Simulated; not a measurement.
# The cost of calculations on C5H2ClF3

C5H2ClF3 (SMILES C#CC(Cl)C(F)=C(F)F) has 11 atoms, and is taken here as neutral and with spin multiplicity 1. A run at the r²SCAN-D4/def2-SVP level (140 basis functions) finished in 2.2 s, on 4 threads of an Arm Neoverse V1.

Neighbour distances: C–Cl 1.83 Å, C–F 1.32 to 1.35 Å, C–C 1.20 to 1.49 Å, C–H 1.05 to 1.09 Å. Single points, run with an electronic-structure code. Each run used 4 threads of an Arm Neoverse V1.

| Method | Basis | Energy (hartree) | Wall time | Notes |
| --- | --- | --- | --- | --- |
| r²SCAN-D4 | def2-SVP (140 functions) | −950.54913 | 2.2 s | no search from other starts |
| HF | STO-3G (51 functions) | −936.74171 | 0.24 s |  |

No cost ratio is given, since the runs differ in settings.

The r²SCAN-D4/def2-SVP run was launched with `dft run input.yaml --threads 4 --pin off --max-ram 7830MiB --events-out events.jsonl --progress --plain --runs-dir runs`.

Each time is the wall time of a single run on a host shared with other jobs, which makes it rough. The times of the program are those of a development build of December 2026. Unless noted, its times include a search for a lower state from other starts. Results belong to these settings; their convergence is not shown here.
